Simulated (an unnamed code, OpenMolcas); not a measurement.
# How long does CCSD(T) take for CH3OSb?

CH3OSb (SMILES [CH2]1[O][SbH]1) has 6 atoms, and is taken here as neutral and with spin multiplicity 1. A run at the CCSD(T)/def2-TZVPP level (154 basis functions) took 44 s in the unnamed code, on 2 threads of an Arm Neoverse V1.

Neighbour distances include: Sb–O 2.04 Å, C–Sb 2.14 Å, C–O 1.37 Å, Sb–H 1.72 Å. Single points, computed with the unnamed code. Settings: core potential. Each one ran with 2 threads of an Arm Neoverse V1.

| Method | Basis | Energy (hartree) | Correlation energy (hartree) | HOMO–LUMO gap (eV) | Dipole (D) | Wall time | Notes |
| --- | --- | --- | --- | --- | --- | --- | --- |
| LDA | def2-TZVPP (154 functions) | −354.12051 | – | 3.45 | – | 1.0 s |  |
| BLYP-D4 | def2-TZVPP (154 functions) | −355.32725 | – | 3.38 | – | 1.7 s |  |
| B97M-V | def2-TZVPP (154 functions) | −355.36811 | – | 3.69 | – | 8.0 s |  |
| r²SCAN-D4 | def2-TZVPP (154 functions) | −355.42683 | – | 3.78 | 1.90 | 4.1 s | also forces |
| BHLYP-D4 | def2-TZVPP (154 functions) | −355.25796 | – | 6.86 | – | 2.3 s |  |
| HSE06-D4 | def2-TZVPP (154 functions) | −355.26321 | – | 4.45 | – | 2.4 s |  |
| PBE0-D4 | def2-TZVPP (154 functions) | −355.27069 | – | 5.21 | – | 2.0 s |  |
| PBE-QIDH | def2-TZVPP (154 functions) | −355.04788 | – | – | – | 4.4 s | 6 frozen orbitals |
| MP2 | def2-QZVPP (286 functions) | −354.76623 | −1.03573 | – | – | 12 s | 6 frozen orbitals |
| RPA@PBE | def2-TZVPP (154 functions) | −354.81319 | −1.13316 | – | – | 4.9 s | 6 frozen orbitals |
| CCSD(T) | def2-TZVPP (154 functions) | −354.51910 | −0.79670 | – | – | 44 s | 6 frozen orbitals |

With matching settings and hardware, PBE-QIDH/def2-TZVPP took about 4.4 times as long as LDA/def2-TZVPP, RPA@PBE/def2-TZVPP about 4.9 times and CCSD(T)/def2-TZVPP about 44 times. No ratio to LDA/def2-TZVPP is drawn for r²SCAN-D4/def2-TZVPP or MP2/def2-QZVPP, since the runs differ in settings.

Another geometry was used too. Neighbour distances include: Sb–O 2.00 Å, C–Sb 2.12 Å, C–O 1.38 Å, Sb–H 1.73 Å. Single points, computed with OpenMolcas 26.06. Each one ran with 1 thread of an Arm Neoverse V1.

| Method | Basis | Energy (hartree) | Correlation energy (hartree) | HOMO–LUMO gap (eV) | Dipole (D) | Notes |
| --- | --- | --- | --- | --- | --- | --- |
| SVWN5 | def2-TZVP (130 functions) | −354.13051 | – | 3.61 | 1.84 | core potential; also forces |
| M06-2X | def2-TZVP (130 functions) | −355.25050 | – | 7.20 | 2.07 | core potential; also forces |
| MP2 | 3-21G (55 functions) | −6399.70882 | −0.27409 | – | – | 20 frozen orbitals |

The CCSD(T)/def2-TZVPP run was launched with `dft run in.yaml --threads 2 --pin off --events-out ev --progress --plain --max-ram 4352MiB`.

Times are wall-clock times, each measured once on a host shared with other jobs, which makes it rough. The unnamed code was a development build of December 2026, and later builds may differ in speed. Unless noted, its times include a search for a lower state from other starts. Results belong to these settings; their convergence is not shown here.
